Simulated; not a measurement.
# How long does r²SCAN take for SnGe?

The system is a crystal of composition SnGe. A relaxation of cell and atoms at the r²SCAN level (8 atoms, 4×4×4 k mesh) needed 80 s, on 2 threads of an Intel Xeon 6975P-C (Granite Rapids). Every run below took under five minutes.

Starting cell: 8 atoms, space group P2_13, edges of 4.740 Å, angles of 90°, 13.31 Å³ per atom. Relaxation of cell and atoms, computed with an electronic-structure code. Settings: plane waves to 500 eV with PAW; a 4×4×4 k mesh; no spin polarisation. r²SCAN took 80 s on 2 threads of an Intel Xeon 6975P-C (Granite Rapids). Result: relaxed volume 23.94 Å³/atom, no gap.

Starting cell: 8 atoms, space group P2_13, edges of 5.647 Å, angles of 90°, 22.51 Å³ per atom. Relaxation of cell and atoms, run with an electronic-structure code. Settings: plane waves to 420 eV with PAW; a 6×6×6 k mesh; no spin polarisation. PBEsol took 94 s on 2 threads of an Intel Xeon Platinum 8259CL (Cascade Lake). Result: relaxed volume 23.05 Å³/atom, no gap.

The r²SCAN run was launched with `dft run input.yaml --threads 2 --pin off --max-ram 5120MiB --backend cpu --events-out ev --progress --plain --runs-dir out`.

Times are wall-clock times, each measured once on a host shared with other jobs, which makes it rough. The times of the program are those of a development build of December 2026. The results hold for the settings shown, and need not be converged.
